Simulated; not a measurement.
# AlBH6 at 3 levels of theory: results, times and hardware

AlBH6 has 8 atoms, and is taken here as neutral and with spin multiplicity 3, which need not be its ground state. A run at the PBE0-D4/def2-TZVP level (104 basis functions) took 0.50 s, on 4 threads of an AMD EPYC 9R45 (Zen 5). Every run below took under ten seconds.

Neighbour distances: Al–B 2.16 Å, Al–H 1.57 to 1.75 Å, B–H 1.19 to 1.28 Å. Single points, computed with an electronic-structure code. Settings: def2-TZVP (104 functions); unrestricted; no search from other starts. Hardware for each run: 4 threads of an AMD EPYC 9R45 (Zen 5).

| Method | Energy (hartree) | Wall time | Notes |
| --- | --- | --- | --- |
| PBE-D4 | −270.49165 | 0.45 s | started from an earlier run |
| r²SCAN-D4 | −270.63172 | 0.80 s | started from an earlier run |
| PBE0-D4 | −270.51424 | 0.50 s |  |

No ratio to PBE-D4 is drawn for r²SCAN-D4 or PBE0-D4, because of different settings or a start from an earlier run.

The PBE0-D4 run was launched with `dft run in.yaml --threads 4 --pin off --events-out ev --progress --plain --max-ram 3916MiB`.

Times are wall-clock times, each measured once on a shared host, where other jobs can slow it. The program was a development build of December 2026, and later builds may differ in speed. The results hold for the settings shown, and need not be converged.
